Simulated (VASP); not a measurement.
# Fe3Se4: results and run times by method

The system is a crystal of composition Fe3Se4. A run at the r²SCAN level (7 atoms, 5×5×3 k mesh) needed 50 min in VASP, with 1 MPI rank on an AMD EPYC (Zen 3).

Cell: 7 atoms, space group C2/m, edges of 6.594, 6.594 and 6.208 Å, angles of 116.3°, 116.3° and 31.2°, 17.70 Å³ per atom. Single points with forces, stress and populations, run with VASP 6.6.1. Settings: spin-polarised.

| Method | Basis | k mesh | Gap (eV) | Pressure (GPa) | Largest force (eV/Å) | Net moment (μB) | Wall time | Hardware | Notes |
| --- | --- | --- | --- | --- | --- | --- | --- | --- | --- |
| PBE | PAW (Fe, Se), 520 eV | 8×8×5 | none | −5.2 | 0.376 | 5.72 | 37 min | 1 MPI rank, Intel Xeon Platinum 8259CL (Cascade Lake) | also fields on a grid |
| PBEsol | PAW (Fe, Se), 600 eV | 8×8×5 | none | −10.4 | 0.539 | 5.73 | 29 min | 1 MPI rank, Intel Xeon |  |
| r²SCAN | PAW (Fe, Se), 520 eV | 5×5×3 | – | 7.5 | 0.628 | 11.43 | 50 min | 1 MPI rank, AMD EPYC (Zen 3) | total moment held |

No ratio to PBE is drawn for r²SCAN, since the runs differ in hardware and settings. The time of r²SCAN includes a first step with PBE, which took 9.1 min.

Each step of the r²SCAN run was launched with `mpirun -np 1 vasp_std > vasp.out`.

Each time is the wall time of a single run on a shared host, where other jobs can slow it. The results hold for the settings shown, and need not be converged.
